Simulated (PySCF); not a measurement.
# What PBE and ωB97X cost for GdH3O3

GdH3O3 has 7 atoms, and is taken here as neutral and with spin multiplicity 1. A run at the ωB97X level (90 basis functions) took 3.0 s in PySCF, on 2 threads of an AMD EPYC 9R45 (Zen 5), building on an earlier run.

Neighbour distances: Gd–O 2.07 Å, O–H 0.96 Å. Single points with forces, run with PySCF 2.14.0. Settings: Gd lcecp-1-SVP with ECP53, O def2-SVP, H def2-SVP (90 functions); density fitting; 7 f electrons in the core, outside the multiplicity; started from an earlier run.

| Method | Energy (hartree) | HOMO–LUMO gap (eV) | Dipole (D) | Wall time | Hardware |
| --- | --- | --- | --- | --- | --- |
| PBE | −263.16059 | 3.90 | 0.24 | 3.9 s | 2 threads, Arm Neoverse V2 |
| TPSS | −263.40967 | 4.24 | 0.26 | 3.7 s | 2 threads, AMD EPYC 9R45 (Zen 5) |
| r²SCAN | −263.28901 | 4.69 | 0.27 | 3.5 s | 2 threads, AMD EPYC 9R45 (Zen 5) |
| HF | −261.80397 | 12.70 | 0.34 | 1.2 s | 2 threads, AMD EPYC 9R45 (Zen 5) |
| ωB97X | −263.33364 | 10.54 | 0.29 | 3.0 s | 2 threads, AMD EPYC 9R45 (Zen 5) |

No ratio to PBE is drawn for TPSS, r²SCAN or ωB97X, since the runs differ in hardware.

The ωB97X run was launched with `OMP_NUM_THREADS=2 python run.py`.

Times are wall-clock times, each measured once on a shared host, where other jobs can slow it. Results belong to these settings; their convergence is not shown here.
